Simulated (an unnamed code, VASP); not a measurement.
# The cost of calculations on LiGa5O8

The system is a periodic cell of composition LiGa5O8. A run at the r²SCAN level (28 atoms, 4×4×3 k mesh) needed 2.6 min in the unnamed code, on 1 thread of an Arm Neoverse V1.

Cell: 28 atoms, space group Pmna, edges of 5.868, 5.774 and 8.190 Å, angles of 90°, 9.91 Å³ per atom. Single points with forces and stress, run with the unnamed code. Settings: no spin polarisation.

| Method | Basis | k mesh | Gap (eV) | Pressure (GPa) | Largest force (eV/Å) | Wall time | Hardware | Notes |
| --- | --- | --- | --- | --- | --- | --- | --- | --- |
| PBE | PAW, 420 eV | 4×4×2 | 2.59 | 6.9 | 0.166 | 12 s | 4 threads, Intel Xeon at 2.7 GHz |  |
| r²SCAN | PAW, 500 eV | 4×4×3 | 3.25 | −1.3 | 0.064 | 2.6 min | 1 thread, Arm Neoverse V1 | also populations and field gradients |

No cost ratio is given, since the runs differ in hardware and settings.

The cell is the same as above. Single point with forces, stress and field gradients, computed with VASP 6.6.1. Settings: plane waves to 720 eV with PAW (Ga_d, Li_sv, O); a 4×4×3 k mesh; no spin polarisation. r²SCAN result: gap 3.24 eV, pressure 0.1 GPa, largest force 0.023 eV/Å.

The r²SCAN (unnamed code) run was launched with `dft run input.yaml --threads 1 --pin off --max-ram 2560MiB --backend cpu --events-out ev --progress --plain --runs-dir out`.

Each time is the wall time of a single run on a host shared with other jobs, which makes it rough. The times of the unnamed code are those of a development build of December 2026. Gaps are read on the k mesh, which can miss the band edges. Results belong to these settings; their convergence is not shown here.
